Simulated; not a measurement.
# How long does HSE06 take for SrHf31O64?

The system is a supercell of composition SrHf31O64 with a charge of −2 per cell. A run at the HSE06 level (96 atoms, 1×1×1 k mesh) needed 32 s, on one NVIDIA H100 GPU and 4 threads of an AMD EPYC 7R13 (Zen 3), building on an earlier run. Every run below took under a minute.

Cell: 96 atoms, edges of 10.589, 11.438 and 10.203 Å, angles of 90°, 90° and 62.4°, 11.41 Å³ per atom. Single points with forces, run with an electronic-structure code. Settings: a 1×1×1 k mesh; no spin polarisation. Hardware for each run: one NVIDIA H100 GPU and 4 threads of an AMD EPYC 7R13 (Zen 3).
- PBE (plane waves to 420 eV with PAW (an earlier set); started from an earlier run): 2.4 s; gap 4.41 eV, largest force 0.004 eV/Å
- r²SCAN (plane waves to 500 eV with PAW (an earlier set)): 3.4 s; gap 4.91 eV, largest force 0.249 eV/Å
- HSE06 (plane waves to 420 eV with PAW (an earlier set); started from an earlier run; also populations and analysis of states): 32 s; gap 6.06 eV, largest force 0.241 eV/Å

No ratio to PBE is drawn for r²SCAN or HSE06, since the runs differ in settings. From PBE to HSE06 the gap goes from 4.41 to 6.06 eV.

Times are wall-clock times, each measured once on a shared host, where other jobs can slow it. Other jobs may have used the GPU too. The program was a development build of December 2026, and later builds may differ in speed. Gaps lie between the cell's highest filled and lowest empty level on the k mesh. Results belong to these settings; their convergence is not shown here.
